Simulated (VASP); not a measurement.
# How long does r²SCAN take for Rb2LiLaCl6?

The system is a crystal of composition Rb2LiLaCl6. A run at the r²SCAN level (10 atoms, 4×4×4 k mesh) finished in 22 min in VASP, with 1 MPI rank on an AMD EPYC (Zen 5).

Cell: 10 atoms, space group Fm-3m, edges of 7.587 Å, angles of 60°, 30.88 Å³ per atom. Single points with forces and stress, computed with VASP 6.6.1. Settings: a 4×4×4 k mesh; no spin polarisation.

| Method | Basis | Gap (eV) | Pressure (GPa) | Largest force (eV/Å) | Wall time | Hardware |
| --- | --- | --- | --- | --- | --- | --- |
| LDA | PAW (Cl, La, Li_sv, Rb_sv), 750 eV | 4.40 | −2.8 | 0.115 | 6.0 min | 1 MPI rank, Intel Xeon |
| r²SCAN | PAW (Cl, La, Li_sv, Rb_sv), 830 eV | 5.23 | −0.7 | 0.047 | 22 min | 1 MPI rank, AMD EPYC (Zen 5) |

No cost ratio is given, since the runs differ in hardware and settings. The time of r²SCAN includes a first step with PBE, which took 4.4 min.

Each step of the r²SCAN run was launched with `mpirun -np 1 vasp_std > vasp.out`.

Times are wall-clock times, each measured once on a shared host, where other jobs can slow it. Gaps are read on the k mesh, which can miss the band edges. Results belong to these settings; their convergence is not shown here.
